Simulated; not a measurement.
The cost of calculations on C2H3O3Re

C2H3O3Re has 9 atoms, and is taken here with a charge of +1 and with spin multiplicity 2. A run at the PBE0-D4/def2-TZVP level (213 basis functions) took 9.5 s, on 4 threads of an Intel Xeon 6975P-C (Granite Rapids).

Neighbour distances: Re–O 1.71 Å, Re–C 2.05 Å, C–C 1.34 Å, C–H 1.10 Å. Single points, run with an electronic-structure code. Settings: def2-TZVP (213 functions); unrestricted; no search from other starts; core potential. Each run used 4 threads of an Intel Xeon 6975P-C (Granite Rapids).

Method     Energy (hartree)  Wall time  Notes
PBE-D4     −381.56505        5.0 s      started from an earlier run
r²SCAN-D4  −381.71314        9.0 s      started from an earlier run
PBE0-D4    −381.44664        9.5 s

No ratio to PBE-D4 is drawn for r²SCAN-D4 or PBE0-D4, because of different settings or a start from an earlier run.

The PBE0-D4 run was launched with:
    dft run in.yaml --threads 4 --pin off --events-out ev --progress --plain --max-ram 8704MiB

Times are wall-clock times, each measured once on a shared host, where other jobs can slow it. The program was a development build of December 2026, and later builds may differ in speed. Results belong to these settings; their convergence is not shown here.
